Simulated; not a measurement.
# What PBE and HSE06 cost for Li2ZrO3

The system is a crystal of composition Li2ZrO3. A run at the HSE06 level (12 atoms, 4×4×4 k mesh) needed 39 s, on 8 threads of an Intel Xeon Platinum 8259CL (Cascade Lake). Every run below took under a minute.

Cell: 12 atoms, space group C2/c, edges of 5.238, 5.238 and 5.368 Å, angles of 100.9°, 100.9° and 118.7°, 10.00 Å³ per atom. Single points with forces and stress, computed with an electronic-structure code. Settings: no spin polarisation.

| Method | Basis | k mesh | Gap (eV) | Pressure (GPa) | Largest force (eV/Å) | Wall time | Hardware |
| --- | --- | --- | --- | --- | --- | --- | --- |
| PBEsol | PAW (an earlier set), 420 eV | 4×4×4 | 3.89 | 0.0 | 0.001 | 4.3 s | 4 threads, Intel Xeon at 2.6 GHz (Ice Lake) |
| r²SCAN | PAW (an earlier set), 500 eV | 6×6×6 | 4.50 | 1.6 | 0.108 | 7.7 s | 8 threads, Intel Xeon Platinum 8488C (Sapphire Rapids) |
| HSE06 | PAW (an earlier set), 420 eV | 4×4×4 | 5.55 | 0.0 | 0.143 | 39 s | 8 threads, Intel Xeon Platinum 8259CL (Cascade Lake) |

No ratio to PBEsol is drawn for r²SCAN or HSE06, since the runs differ in hardware and settings. The gap is 1.66 eV wider with HSE06 than with PBEsol.

Starting cell: 12 atoms, space group C2/c, edges of 5.263, 5.263 and 5.414 Å, angles of 101.3°, 101.3° and 118.2°, 10.18 Å³ per atom. Relaxations of cell and atoms, computed with an electronic-structure code. Settings: a 4×4×4 k mesh; no spin polarisation.

| Method | Basis | Relaxed volume (Å³/atom) | Gap (eV) | Wall time | Hardware |
| --- | --- | --- | --- | --- | --- |
| PBE | PAW, 420 eV | 10.37 | 3.94 | 35 s | 1 thread, Intel Xeon 6975P-C (Granite Rapids) |
| r²SCAN | PAW (an earlier set), 500 eV | 10.11 | 4.47 | 12 s | 4 threads, AMD EPYC 9R45 (Zen 5) |

No cost ratio is given, since the runs differ in hardware and settings.

The HSE06 run was launched with `dft run input.yaml --threads 8 --pin off --max-ram 22528MiB --backend cpu --events-out ev --progress --plain --runs-dir out`.

Each time is the wall time of a single run on a host shared with other jobs, which makes it rough. The times of the program are those of a development build of December 2026. Gaps are read on the k mesh, which can miss the band edges. Results belong to these settings; their convergence is not shown here.
